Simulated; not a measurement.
# The cost of calculations on Zn2H2F2

Zn2H2F2 has 6 atoms, and is taken here as neutral and with spin multiplicity 3, which need not be its ground state. A run at the PBE0-D4/def2-TZVP level (170 basis functions) needed 17 s, on 2 threads of an Arm Neoverse V1. Every run below took under a minute.

Neighbour distances: Zn–Zn 2.94 Å, Zn–F 1.93 Å, Zn–H 1.52 Å. Single points, computed with an electronic-structure code. Settings: def2-TZVP (170 functions); unrestricted; no search from other starts. Each run used 2 threads of an Arm Neoverse V1.
- PBE-D4 (started from an earlier run): 7.5 s; energy −3758.91775 hartree
- r²SCAN-D4 (started from an earlier run): 45 s; energy −3759.52895 hartree
- PBE0-D4: 17 s; energy −3758.93163 hartree

No ratio to PBE-D4 is drawn for r²SCAN-D4 or PBE0-D4, because of different settings or a start from an earlier run.

The PBE0-D4 run was launched with `dft run in.yaml --threads 2 --pin off --events-out ev --progress --plain --max-ram 4352MiB`.

Times are wall-clock times, each measured once on a host shared with other jobs, which makes it rough. The times of the program are those of a development build of December 2026. The results hold for the settings shown, and need not be converged.
